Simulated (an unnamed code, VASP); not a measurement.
# What r²SCAN cost for CoSi2

The system is a crystal of composition CoSi2. A relaxation of cell and atoms at the r²SCAN level (3 atoms, 16×16×8 k mesh) took 3.0 min in the unnamed code, on 1 thread of an Arm Neoverse V1.

Starting cell: 3 atoms, space group P4/mmm, edges of 2.699, 2.699 and 5.088 Å, angles of 90°, 12.35 Å³ per atom. Relaxation of cell and atoms, run with the unnamed code. Further output: populations. Settings: plane waves to 500 eV with PAW; a 16×16×8 k mesh; spin-polarised. r²SCAN took 3.0 min on 1 thread of an Arm Neoverse V1. Result: relaxed volume 12.37 Å³/atom, no gap, net moment 0.49 μB.

Starting cell: 3 atoms, space group P4/mmm, edges of 2.697, 2.697 and 5.071 Å, angles of 90°, 12.30 Å³ per atom. Relaxation of cell and atoms, run with VASP 6.6.1. Settings: plane waves to 600 eV with PAW (Co, Si); a 16×16×8 k mesh; no spin polarisation; PBEsol. Result: relaxed volume 12.32 Å³/atom, no gap.

The r²SCAN run was launched with `dft run input.yaml --threads 1 --pin off --max-ram 2560MiB --backend cpu --events-out ev --progress --plain --runs-dir out`.

Times are wall-clock times, each measured once on a host shared with other jobs, which makes it rough. The unnamed code was a development build of December 2026, and later builds may differ in speed. With spin, its times can include a search for a lower state. Some runs may not have reached the lowest state. The results hold for the settings shown, and need not be converged.
